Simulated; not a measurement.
# What PBE and PBE-QIDH cost for C4H6Br2HfO4

C4H6Br2HfO4 has 17 atoms, and is taken here with a charge of +1 and with spin multiplicity 2. A run at the PBE-QIDH/def2-TZVP level (420 basis functions) finished in 9.0 s, on one NVIDIA H100 GPU and 2 threads of an AMD EPYC 7R13 (Zen 3), building on an earlier run. Every run below took under ten seconds.

Neighbour distances include: Hf–Br 2.52 Å, Hf–O 2.14 to 2.27 Å, Hf–C 2.58 to 2.59 Å, C–O 1.27 to 1.30 Å. Single points, run with an electronic-structure code. Settings: def2-TZVP (420 functions); unrestricted; no search from other starts; density fitting; core potential. Hardware for each run: one NVIDIA H100 GPU and 2 threads of an AMD EPYC 7R13 (Zen 3).

| Method | Energy (hartree) | Wall time | Notes |
| --- | --- | --- | --- |
| PBE-D4 | −5652.23417 | 6.5 s | started from an earlier run |
| PBE0-D4 | −5652.36227 | 8.5 s |  |
| PBE-QIDH | −5651.55582 | 9.0 s | 26 frozen orbitals; started from an earlier run |

No ratio to PBE-D4 is drawn for PBE0-D4 or PBE-QIDH, because of different settings or a start from an earlier run.

The PBE-QIDH run was launched with `dft run in.yaml --threads 2 --pin off --events-out ev --progress --plain --max-ram 32768MiB --backend cuda --devices 0, --max-vram 18GiB`.

Times are wall-clock times, each measured once on a host shared with other jobs, which makes it rough. Other jobs may have used the GPU too. The times of the program are those of a development build of December 2026. Results belong to these settings; their convergence is not shown here.
